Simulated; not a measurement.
# How long does CCSD(T) take for C2H4N2?

C2H4N2 (SMILES NC#CN) has 8 atoms, and is taken here as neutral and with spin multiplicity 1. A run at the CCSD(T)/def2-TZVPP level (180 basis functions) took 33 s, on 2 threads of an Arm Neoverse V2.

Neighbour distances: C–N 1.34 Å, C–C 1.21 Å, N–H 1.01 Å. Single points, computed with an electronic-structure code. Each run used 2 threads of an Arm Neoverse V2.

| Method | Basis | Energy (hartree) | Correlation energy (hartree) | HOMO–LUMO gap (eV) | Dipole (D) | Wall time | Notes |
| --- | --- | --- | --- | --- | --- | --- | --- |
| BLYP-D4 | def2-TZVPP (180 functions) | −188.06959 | – | 4.78 | – | 1.3 s |  |
| revPBE-D4 | def2-TZVPP (180 functions) | −188.08280 | – | 4.96 | – | 1.3 s |  |
| B97M-V | def2-TZVPP (180 functions) | −188.09754 | – | 5.48 | – | 5.5 s |  |
| r²SCAN-D4 | def2-TZVPP (180 functions) | −188.00930 | – | 5.98 | 1.22 | 2.9 s | also forces |
| HF | x2c-TZVPPall (180 functions) | −187.04548 | – | – | – | 4.9 s |  |
| HSE06-D4 | def2-TZVPP (180 functions) | −187.89143 | – | 6.27 | – | 1.8 s |  |
| PBE0-D4 | def2-TZVPP (180 functions) | −187.90159 | – | 7.04 | – | 2.0 s |  |
| ωB97X-V | def2-TZVPP (180 functions) | −188.05549 | – | 11.25 | – | 4.8 s |  |
| B2PLYP | def2-TZVPP (180 functions) | −187.96533 | – | – | – | 2.8 s | 4 frozen orbitals |
| MP2 | def2-QZVPP (348 functions) | −187.73826 | −0.77107 | – | – | 9.5 s | 4 frozen orbitals |
| RPA@PBE | def2-TZVPP (180 functions) | −188.05319 | −1.13246 | – | – | 2.9 s | 4 frozen orbitals |
| CCSD(T) | def2-TZVPP (180 functions) | −187.73025 | −0.77154 | – | – | 33 s | 4 frozen orbitals |

At the same numerical settings on the same kind of machine, B2PLYP/def2-TZVPP took about 2.1 times as long as BLYP-D4/def2-TZVPP, RPA@PBE/def2-TZVPP about 2.2 times and CCSD(T)/def2-TZVPP about 25 times. No ratio to BLYP-D4/def2-TZVPP is drawn for r²SCAN-D4/def2-TZVPP or MP2/def2-QZVPP, since the runs differ in settings.

The CCSD(T)/def2-TZVPP run was launched with `dft run in.yaml --threads 2 --pin off --events-out ev --progress --plain --max-ram 4352MiB`.

Times are wall-clock times, each measured once on a shared host, where other jobs can slow it. The times of the program are those of a development build of December 2026. Unless noted, its times include a search for a lower state from other starts. The results hold for the settings shown, and need not be converged.
